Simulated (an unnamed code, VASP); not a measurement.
# Timings for NbFeF6: PBE and r²SCAN

The system is a periodic cell of composition NbFeF6. A run at the r²SCAN level (8 atoms, 6×6×6 k mesh) took 18 min in VASP, with 1 MPI rank on an Intel Xeon.

Starting cell: 8 atoms, edges of 5.736 Å, angles of 59.7°, 16.55 Å³ per atom. Relaxation of cell and atoms, run with the unnamed code. Further output: populations. Settings: plane waves to 420 eV with PAW; a 12×12×12 k mesh; spin-polarised; PBE. Result: relaxed volume 16.57 Å³/atom, no gap, net moment 3.00 μB.

Another cell: 8 atoms, space group R-3, edges of 5.397, 5.397 and 5.654 Å, angles of 118.5°, 118.5° and 60°, 14.87 Å³ per atom. Single point with forces, stress and fields on a grid, run with VASP 6.6.1. Settings: plane waves to 660 eV with PAW (F, Fe, Nb_sv); a 6×6×6 k mesh; no spin polarisation. r²SCAN took 18 min with 1 MPI rank on an Intel Xeon. Result: no gap, pressure 0.1 GPa, largest force 1.707 eV/Å.

The forces show that the atoms are well away from equilibrium. The time of r²SCAN includes a first step with PBE, which took 5.4 min.

Each step of the r²SCAN run was launched with `mpirun -np 1 vasp_std > vasp.out`.

Each time is the wall time of a single run on a shared host, where other jobs can slow it. The results hold for the settings shown, and need not be converged.
